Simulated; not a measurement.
# C2H5AlOS: results and run times by method

C2H5AlOS (SMILES [CH3][AlH][C](=O)S) has 10 atoms, and is taken here as neutral and with spin multiplicity 1. A run at the CCSD(T)/def2-TZVPP level (247 basis functions) took 2.0 min, on 4 threads of an Arm Neoverse V1. Every run below took under five minutes.

Neighbour distances include: C–S 1.82 Å, Al–C 1.95 to 2.02 Å, C–O 1.20 Å, S–H 1.34 Å. Single points, computed with an electronic-structure code. Each one ran with 4 threads of an Arm Neoverse V1.

| Method | Basis | Energy (hartree) | Correlation energy (hartree) | HOMO–LUMO gap (eV) | Dipole (D) | Wall time | Notes |
| --- | --- | --- | --- | --- | --- | --- | --- |
| PBE-D4 | def2-TZVPP (247 functions) | −794.65932 | – | 2.34 | 3.47 | 2.5 s | also forces |
| r²SCAN-D4 | def2-TZVPP (247 functions) | −795.00539 | – | 2.74 | 3.63 | 5.0 s | also forces |
| B3LYP-D4 | def2-TZVPP (247 functions) | −795.20026 | – | 4.03 | 3.64 | 4.5 s | also forces |
| PBE0-D4 | def2-TZVPP (247 functions) | −794.71494 | – | 4.45 | – | 3.1 s |  |
| ωB97X-V | def2-TZVPP (247 functions) | −794.98887 | – | 8.73 | – | 8.0 s |  |
| B2PLYP | def2-TZVPP (247 functions) | −794.77682 | – | – | – | 6.0 s | 13 frozen orbitals |
| MP2 | def2-QZVPP (461 functions) | −793.93252 | −0.87922 | – | – | 21 s | 13 frozen orbitals |
| CCSD(T) | def2-TZVPP (247 functions) | −793.92668 | −0.89901 | – | – | 2.0 min | 13 frozen orbitals |

With matching settings and hardware, r²SCAN-D4/def2-TZVPP took about 2.0 times as long as PBE-D4/def2-TZVPP, and B3LYP-D4/def2-TZVPP about 1.8 times. No ratio to PBE-D4/def2-TZVPP is drawn for the other higher levels, since the runs differ in settings.

The CCSD(T)/def2-TZVPP run was launched with `dft run in.yaml --threads 4 --pin off --events-out ev --progress --plain --max-ram 10444MiB`.

Times are wall-clock times, each measured once on a host shared with other jobs, which makes it rough. The program was a development build of December 2026, and later builds may differ in speed. Unless noted, its times include a search for a lower state from other starts. The results hold for the settings shown, and need not be converged.
